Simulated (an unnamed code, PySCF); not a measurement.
# C4H9P: results and run times by method

C4H9P (SMILES CCC(C)=P) has 14 atoms, and is taken here as neutral and with spin multiplicity 1. An NMR calculation at the PBE0/pcSseg-1 level (137 basis functions) finished in PySCF.

Neighbour distances: C–P 1.68 Å, C–C 1.50 to 1.53 Å, P–H 1.40 Å, C–H 1.09 Å. Single points, run with the unnamed code. Each one ran with 2 threads of an Intel Xeon at 2.7 GHz.

| Method | Basis | Energy (hartree) | Wall time | Notes |
| --- | --- | --- | --- | --- |
| r²SCAN-D4 | def2-SVP (119 functions) | −498.81878 | 2.5 s | no search from other starts |
| HF | STO-3G (38 functions) | −491.73162 | 0.28 s |  |

No ratio is drawn from the two times, since the runs differ in settings.

Another geometry was used too. Neighbour distances: C–P 1.68 Å, C–C 1.50 to 1.52 Å, P–H 1.39 Å, C–H 1.09 to 1.10 Å. NMR calculation with field gradients and fields on a grid, computed with PySCF 2.14.0 (with in-house routines). Settings: pcSseg-1 (137 functions); density fitting; PBE0. Result: mean C shielding 105.9 ppm, mean H shielding 29.14 ppm, HOMO–LUMO gap 5.68 eV.

The r²SCAN-D4/def2-SVP run was launched with `dft run input.yaml --threads 2 --pin off --max-ram 4350MiB --events-out events.jsonl --progress --plain --runs-dir runs`.

Each time is the wall time of a single run on a shared host, where other jobs can slow it. The unnamed code was a development build of December 2026, and later builds may differ in speed. Unless noted, its times include a search for a lower state from other starts. The results hold for the settings shown, and need not be converged.
